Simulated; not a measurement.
# Timings for MgYAg: PBE and r²SCAN

The system is a crystal of composition MgYAg. A relaxation of cell and atoms at the r²SCAN level (9 atoms, 5×5×8 k mesh) finished in 1.7 min, on 4 threads of an Intel Xeon Platinum 8375C (Ice Lake). Every run below took under five minutes.

Starting cell: 9 atoms, space group P-62m, edges of 7.661, 7.661 and 4.138 Å, angles of 90°, 90° and 120°, 23.37 Å³ per atom. Relaxations of cell and atoms, run with an electronic-structure code. Settings: no spin polarisation.
- PBE (plane waves to 420 eV with PAW; 6×6×10 mesh): 3.5 min on 1 thread of an Arm Neoverse V2; relaxed volume 23.75 Å³/atom, no gap
- r²SCAN (plane waves to 500 eV with PAW (an earlier set); 5×5×8 mesh): 1.7 min on 4 threads of an Intel Xeon Platinum 8375C (Ice Lake); relaxed volume 23.50 Å³/atom, no gap

No ratio is drawn from the two times, since the runs differ in hardware and settings.

The r²SCAN run was launched with `dft run input.yaml --threads 4 --pin off --max-ram 10240MiB --backend cpu --events-out ev --progress --plain --runs-dir out`.

Times are wall-clock times, each measured once on a shared host, where other jobs can slow it. The program was a development build of December 2026, and later builds may differ in speed. The results hold for the settings shown, and need not be converged.
